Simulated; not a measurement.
# How long does PBE0 take for C2HClFN?

C2HClFN has 6 atoms, and is taken here as neutral and with spin multiplicity 1. A geometry optimisation at the PBE0/def2-SVP level (79 basis functions) needed 69 s, on 1 thread of an Intel Xeon at 2.8 GHz (Skylake/Cascade Lake). Every run below took under five minutes.

Neighbour distances at the start include: C–Cl 1.66 Å, C–F 1.39 Å, C–N 1.38 to 1.40 Å, C–C 1.36 Å. Geometry optimisations, computed with an electronic-structure code.
- CAM-B3LYP (STO-3G, 30 functions; unrestricted): 32 s on 1 thread of an Arm Neoverse V2; energy −683.19179 hartree, dipole 1.98 D
- PBE0 (def2-SVP, 79 functions): 69 s on 1 thread of an Intel Xeon at 2.8 GHz (Skylake/Cascade Lake); energy −690.73367 hartree, dipole 1.39 D

No cost ratio is given, since the runs differ in hardware and settings.

The PBE0/def2-SVP run was launched with `dft run input.yaml --threads 1 --pin off --max-ram 2048MiB --backend cpu --events-out ev --progress --plain --runs-dir out`.

Times are wall-clock times, each measured once on a shared host, where other jobs can slow it. The program was a development build of December 2026, and later builds may differ in speed. Unless noted, its times include a search for a lower state from other starts. Results belong to these settings; their convergence is not shown here.
